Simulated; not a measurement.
# SnH3SeS: results and run times by method

SnH3SeS (SMILES [SH]1=[SnH][SeH+]1) has 6 atoms, and is taken here with a charge of +1 and with spin multiplicity 1. A run at the r²SCAN-D4/def2-SVP level (91 basis functions) needed 2.0 s, on 2 threads of an Arm Neoverse V1. Every run below took under ten seconds.

Neighbour distances include: Sn–Se 2.78 Å, Sn–S 2.71 Å, Se–S 2.27 Å, Sn–H 1.79 Å. Single points, run with an electronic-structure code. Hardware for each run: 2 threads of an Arm Neoverse V1.

| Method | Basis | Energy (hartree) | Wall time | Notes |
| --- | --- | --- | --- | --- |
| r²SCAN-D4 | def2-SVP (91 functions) | −3015.21537 | 2.0 s | no search from other starts; core potential |
| HF | STO-3G (57 functions) | −8731.59606 | 0.57 s |  |

No ratio is drawn from the two times, since the runs differ in settings.

The r²SCAN-D4/def2-SVP run was launched with `dft run input.yaml --threads 2 --pin off --max-ram 4350MiB --events-out events.jsonl --progress --plain --runs-dir runs`.

Times are wall-clock times, each measured once on a shared host, where other jobs can slow it. The times of the program are those of a development build of December 2026. Unless noted, its times include a search for a lower state from other starts. Results belong to these settings; their convergence is not shown here.
